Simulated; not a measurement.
# CH3F3SeTi: results and run times by method

CH3F3SeTi has 9 atoms, and is taken here with a charge of +1 and with spin multiplicity 2. A run at the B3LYP5/6-31G level (96 basis functions) finished in 8.0 s, on 4 threads of an Arm Neoverse V1. Every run below took under a minute.

Neighbour distances include: Ti–Se 2.20 Å, C–Se 1.81 Å, Ti–F 1.60 to 1.61 Å, Ti–C 2.92 Å. The geometry need not be a minimum. Single point, computed with an electronic-structure code. Settings: 6-31G (96 functions); restricted open-shell; density fitting. B3LYP5 took 8.0 s on 4 threads of an Arm Neoverse V1. Result: energy −3589.47621 hartree.

Another geometry was used too. Neighbour distances: Ti–Se 2.42 Å, C–Se 1.95 Å, Ti–F 1.71 to 1.84 Å, C–H 1.09 to 1.11 Å. The geometry need not be a minimum. Single point with forces, run with an electronic-structure code. Settings: cc-pVDZ (141 functions); unrestricted. RPBE-D4 took 23 s on 4 threads of an Arm Neoverse V1. Result: energy −3590.20542 hartree.

The B3LYP5/6-31G run was launched with `dft run in.yaml --threads 4 --pin off --events-out ev --progress --plain --max-ram 11315MiB`.

Times are wall-clock times, each measured once on a shared host, where other jobs can slow it. The program was a development build of December 2026, and later builds may differ in speed. Unless noted, its times include a search for a lower state from other starts. Results belong to these settings; their convergence is not shown here.
